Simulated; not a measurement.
The cost of calculations on HfSi6

HfSi6 has 7 atoms, and is taken here with a charge of +1 and with spin multiplicity 2. A run at the CCSD(T)/def2-SVP level (140 basis functions) needed 69 s, on 4 threads of an Arm Neoverse V2, building on an earlier run. Every run below took under five minutes.

Neighbour distances: Hf–Si 2.62 to 2.72 Å, Si–Si 2.41 to 2.67 Å. Single points, run with an electronic-structure code. Settings: unrestricted; no search from other starts; core potential; started from an earlier run. Hardware for each run: 4 threads of an Arm Neoverse V2.

Method     Basis                      Energy (hartree)  Correlation energy (hartree)  Wall time  Notes
BLYP-D4    def2-TZVP (262 functions)  −1784.74431       –                             18 s
PBE-D4     def2-TZVP (262 functions)  −1783.94197       –                             25 s
r²SCAN-D4  def2-TZVP (262 functions)  −1784.62151       –                             2.5 min    also forces
PBE0-D4    def2-TZVP (262 functions)  −1784.03485       –                             83 s
B2PLYP     def2-TZVP (262 functions)  −1783.90208       –                             41 s       30 frozen orbitals
MP2        def2-TZVP (262 functions)  −1781.73181       −0.98427                      21 s       30 frozen orbitals
RPA@PBE    def2-TZVP (262 functions)  −1782.15899       −1.50568                      22 s       30 frozen orbitals
CCSD(T)    def2-SVP (140 functions)   −1780.97799       −0.85630                      69 s       30 frozen orbitals

No ratio to PBE-D4/def2-TZVP is drawn for the higher levels, because of different settings or a start from an earlier run. ⟨S²⟩ of the unrestricted determinant reaches 0.98, against 0.75 for a pure spin state. The T1 diagnostic reaches 0.049, so coupled cluster is less dependable here than usual.

The CCSD(T)/def2-SVP run was launched with:
    dft run in.yaml --threads 4 --pin off --events-out ev --progress --plain --max-ram 4787MiB

Times are wall-clock times, each measured once on a host shared with other jobs, which makes it rough. The program was a development build of December 2026, and later builds may differ in speed. Results belong to these settings; their convergence is not shown here.
